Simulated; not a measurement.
# The cost of calculations on C5H2ClF

C5H2ClF (SMILES C#CC(F)(Cl)C#C) has 9 atoms, and is taken here as neutral and with spin multiplicity 1. A run at the r²SCAN-D4/def2-SVP level (112 basis functions) took 3.6 s, on 2 threads of an Arm Neoverse N1.

Neighbour distances: C–Cl 1.83 Å, C–F 1.37 Å, C–C 1.20 to 1.45 Å, C–H 1.05 Å. Single points, computed with an electronic-structure code. Hardware for each run: 2 threads of an Arm Neoverse N1.

| Method | Basis | Energy (hartree) | Wall time | Notes |
| --- | --- | --- | --- | --- |
| r²SCAN-D4 | def2-SVP (112 functions) | −751.05065 | 3.6 s | no search from other starts |
| HF | STO-3G (41 functions) | −740.60097 | 0.34 s |  |

No ratio is drawn from the two times, since the runs differ in settings.

The r²SCAN-D4/def2-SVP run was launched with `dft run input.yaml --threads 2 --pin off --max-ram 4350MiB --events-out events.jsonl --progress --plain --runs-dir runs`.

Times are wall-clock times, each measured once on a host shared with other jobs, which makes it rough. The program was a development build of December 2026, and later builds may differ in speed. Unless noted, its times include a search for a lower state from other starts. Results belong to these settings; their convergence is not shown here.
